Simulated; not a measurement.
# What MP2 and CCSD(T) cost for CH6FSi2

CH6FSi2 has 10 atoms, and is taken here with a charge of +1 and with spin multiplicity 1. A run at the CCSD(T)/def2-SVP level (94 basis functions) needed 3.9 s, on 2 threads of an Arm Neoverse V2. Every run below took under ten seconds.

Neighbour distances include: Si–Si 2.54 Å, Si–F 1.59 Å, Si–C 1.84 to 1.89 Å, Si–H 1.47 to 1.73 Å. Single points, run with an electronic-structure code. Hardware for each run: 2 threads of an Arm Neoverse V2.
- MP2 (def2-TZVPP, 230 functions; 12 frozen orbitals): 4.2 s; energy −719.18895 hartree, correlation energy −0.65256 hartree
- CCSD(T) (def2-SVP, 94 functions; 12 frozen orbitals): 3.9 s; energy −718.72162 hartree, correlation energy −0.57504 hartree

No ratio is drawn from the two times, since the runs differ in settings.

The CCSD(T)/def2-SVP run was launched with `dft run input.yaml --threads 2 --pin off --max-ram 4350MiB --events-out events.jsonl --progress --plain --runs-dir runs`.

Each time is the wall time of a single run on a shared host, where other jobs can slow it. The times of the program are those of a development build of December 2026. Unless noted, its times include a search for a lower state from other starts. The results hold for the settings shown, and need not be converged.
